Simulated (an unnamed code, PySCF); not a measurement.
# The cost of calculations on CH6BNS

CH6BNS (SMILES CSBN) has 10 atoms, and is taken here as neutral and with spin multiplicity 1. A run at the MP2/def2-TZVPP level (219 basis functions) needed 6.0 s in the unnamed code, on 2 threads of an Intel Xeon at 2.5 GHz (Skylake/Cascade Lake).

Neighbour distances include: C–S 1.83 Å, B–S 1.82 Å, B–N 1.40 Å, N–H 1.01 Å. Single points, run with the unnamed code. Each one ran with 2 threads of an Intel Xeon at 2.5 GHz (Skylake/Cascade Lake).

| Method | Basis | Energy (hartree) | Correlation energy (hartree) | Wall time | Notes |
| --- | --- | --- | --- | --- | --- |
| MP2 | def2-TZVPP (219 functions) | −518.82661 | −0.67112 | 6.0 s | 8 frozen orbitals |
| CCSD(T) | def2-SVP (90 functions) | −518.48056 | −0.60040 | 6.6 s | 8 frozen orbitals |

No ratio is drawn from the two times, since the runs differ in settings.

Another geometry was used too. Neighbour distances include: C–S 1.82 Å, B–S 1.81 Å, B–N 1.40 Å, N–H 1.01 Å. NMR calculation, run with PySCF 2.14.0 (with in-house routines). Settings: pcSseg-2 (235 functions); density fitting; B97-2. Result: mean C shielding 166.1 ppm, mean H shielding 28.23 ppm, HOMO–LUMO gap 6.80 eV.

Another geometry was used too. Neighbour distances include: C–S 1.83 Å, B–S 1.80 Å, B–N 1.38 Å, N–H 1.00 to 1.01 Å. Single point, run with the unnamed code. Settings: def2-SVP (90 functions); no search from other starts. r²SCAN-D4 took 2.0 s on 2 threads of an Intel Xeon at 2.5 GHz (Skylake/Cascade Lake). Result: energy −519.26065 hartree.

The MP2/def2-TZVPP run was launched with `dft run input.yaml --threads 2 --pin off --max-ram 4350MiB --events-out events.jsonl --progress --plain --runs-dir runs`.

Times are wall-clock times, each measured once on a host shared with other jobs, which makes it rough. The unnamed code was a development build of December 2026, and later builds may differ in speed. Unless noted, its times include a search for a lower state from other starts. The results hold for the settings shown, and need not be converged.
